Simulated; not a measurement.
# Timings for C6H7Al: r²SCAN, CCSD(T) and more

C6H7Al (SMILES C#C[CH2][AlH][CH2]C#C) has 14 atoms, and is taken here as neutral and with spin multiplicity 1. A run at the CCSD(T)/def2-SVP level (137 basis functions) needed 44 s, on 2 threads of an Intel Xeon at 2.5 GHz (Skylake/Cascade Lake). Every run below took under a minute.

Neighbour distances: Al–C 1.98 to 1.99 Å, C–C 1.21 to 1.45 Å, Al–H 1.58 Å, C–H 1.07 to 1.11 Å. Single points, run with an electronic-structure code. Each run used 2 threads of an Intel Xeon at 2.5 GHz (Skylake/Cascade Lake).

| Method | Basis | Energy (hartree) | Correlation energy (hartree) | Wall time | Notes |
| --- | --- | --- | --- | --- | --- |
| MP2 | def2-TZVPP (326 functions) | −474.18282 | −1.01940 | 26 s | 11 frozen orbitals |
| CCSD(T) | def2-SVP (137 functions) | −473.75300 | −0.93088 | 44 s | 11 frozen orbitals |

No ratio is drawn from the two times, since the runs differ in settings.

Another geometry was used too. Neighbour distances: Al–C 2.01 Å, C–C 1.20 to 1.45 Å, Al–H 1.55 Å, C–H 1.05 to 1.10 Å. Single point, run with an electronic-structure code. Settings: def2-SVP (137 functions); no search from other starts. r²SCAN-D4 took 4.2 s on 2 threads of an Intel Xeon at 2.5 GHz (Skylake/Cascade Lake). Result: energy −474.70515 hartree, HOMO–LUMO gap 4.03 eV.

The CCSD(T)/def2-SVP run was launched with `dft run input.yaml --threads 2 --pin off --max-ram 5220MiB --events-out events.jsonl --progress --plain --runs-dir runs`.

Each time is the wall time of a single run on a host shared with other jobs, which makes it rough. The program was a development build of December 2026, and later builds may differ in speed. Unless noted, its times include a search for a lower state from other starts. Results belong to these settings; their convergence is not shown here.
